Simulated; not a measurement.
# Timings for ZrAl6: PBE, MP2 and more

ZrAl6 has 7 atoms, and is taken here with a charge of +1 and with spin multiplicity 2. A run at the MP2/def2-TZVP level (262 basis functions) took 26 s, on 4 threads of an Arm Neoverse V1, building on an earlier run.

Neighbour distances: Zr–Al 2.70 to 3.68 Å, Al–Al 2.56 to 2.92 Å. Single points, computed with an electronic-structure code. Settings: unrestricted; no search from other starts. Each one ran with 4 threads of an Arm Neoverse V1.

| Method | Basis | Energy (hartree) | Correlation energy (hartree) | Wall time | Notes |
| --- | --- | --- | --- | --- | --- |
| BLYP-D4 | def2-TZVP (262 functions) | −1501.40515 | – | 19 s | core potential; started from an earlier run |
| PBE-D4 | def2-TZVP (262 functions) | −1500.63198 | – | 16 s | core potential; started from an earlier run; also forces |
| r²SCAN-D4 | def2-TZVP (262 functions) | −1501.24185 | – | 92 s | core potential; started from an earlier run |
| HF | STO-3G (81 functions) | −4936.90851 | – | 4.5 s |  |
| PBE0-D4 | def2-TZVP (262 functions) | −1500.70235 | – | 49 s | core potential; started from an earlier run |
| ωB97X-V | def2-TZVP (262 functions) | −1501.01402 | – | 1.7 min | core potential; started from an earlier run |
| MP2 | def2-TZVP (262 functions) | −1498.41953 | −0.70213 | 26 s | 30 frozen orbitals; core potential; started from an earlier run |

No ratio to PBE-D4/def2-TZVP is drawn for the higher levels, since the runs differ in settings. ⟨S²⟩ of the unrestricted determinant reaches 3.56, against 0.75 for a pure spin state.

The MP2/def2-TZVP run was launched with `dft run in.yaml --threads 4 --pin off --events-out ev --progress --plain --max-ram 4787MiB`.

Each time is the wall time of a single run on a shared host, where other jobs can slow it. The times of the program are those of a development build of December 2026. The results hold for the settings shown, and need not be converged.
